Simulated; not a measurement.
# Timings for C3H4BLi: HF and r²SCAN

C3H4BLi has 9 atoms, and is taken here as neutral and with spin multiplicity 1. A run at the r²SCAN-D4/def2-SVP level (85 basis functions) finished in 5.4 s, on 2 threads of an AMD EPYC (Zen 3).

Neighbour distances include: C–C 1.21 Å, B–C 1.39 to 1.46 Å, Li–C 2.39 Å, Li–B 2.21 Å. Single points, computed with an electronic-structure code. Each run used 2 threads of an AMD EPYC (Zen 3).

| Method | Basis | Energy (hartree) | Wall time | Notes |
| --- | --- | --- | --- | --- |
| r²SCAN-D4 | def2-SVP (85 functions) | −148.72077 | 5.4 s | no search from other starts |
| HF | STO-3G (29 functions) | −146.06975 | 0.98 s |  |

No cost ratio is given, since the runs differ in settings.

The r²SCAN-D4/def2-SVP run was launched with `dft run input.yaml --threads 2 --pin off --max-ram 4350MiB --events-out events.jsonl --progress --plain --runs-dir runs`.

Times are wall-clock times, each measured once on a shared host, where other jobs can slow it. The times of the program are those of a development build of December 2026. Unless noted, its times include a search for a lower state from other starts. Results belong to these settings; their convergence is not shown here.
